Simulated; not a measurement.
# What PBE and CCSD(T) cost for CH4AlS

CH4AlS has 7 atoms, and is taken here with a charge of +1 and with spin multiplicity 1. A run at the CCSD(T)/def2-TZVPP level (171 basis functions) finished in 68 s, on 2 threads of an Arm Neoverse V2. Every run below took under five minutes.

Neighbour distances include: Al–S 2.33 Å, C–S 1.95 Å, Al–C 1.92 Å, S–H 1.41 Å. The geometry need not be a minimum. Single points with forces, computed with an electronic-structure code. Settings: def2-TZVPP (171 functions). Hardware for each run: 2 threads of an Arm Neoverse V2.
- PBE-D4: 1.6 s; energy −680.51558 hartree
- r²SCAN-D4: 3.3 s; energy −680.79491 hartree
- PBE0-D4: 2.1 s; energy −680.57399 hartree, HOMO–LUMO gap 6.13 eV
- ωB97M-V: 7.0 s; energy −680.80936 hartree
- CCSD(T) (11 frozen orbitals): 68 s; energy −679.87374 hartree, correlation energy −0.46927 hartree

With matching settings and hardware, r²SCAN-D4 took about 2.0 times as long as PBE-D4, ωB97M-V about 4.4 times and CCSD(T) about 42 times.

The CCSD(T) run was launched with `dft run in.yaml --threads 2 --pin off --events-out ev --progress --plain --max-ram 3481MiB`.

Each time is the wall time of a single run on a shared host, where other jobs can slow it. The times of the program are those of a development build of December 2026. Unless noted, its times include a search for a lower state from other starts. Results belong to these settings; their convergence is not shown here.
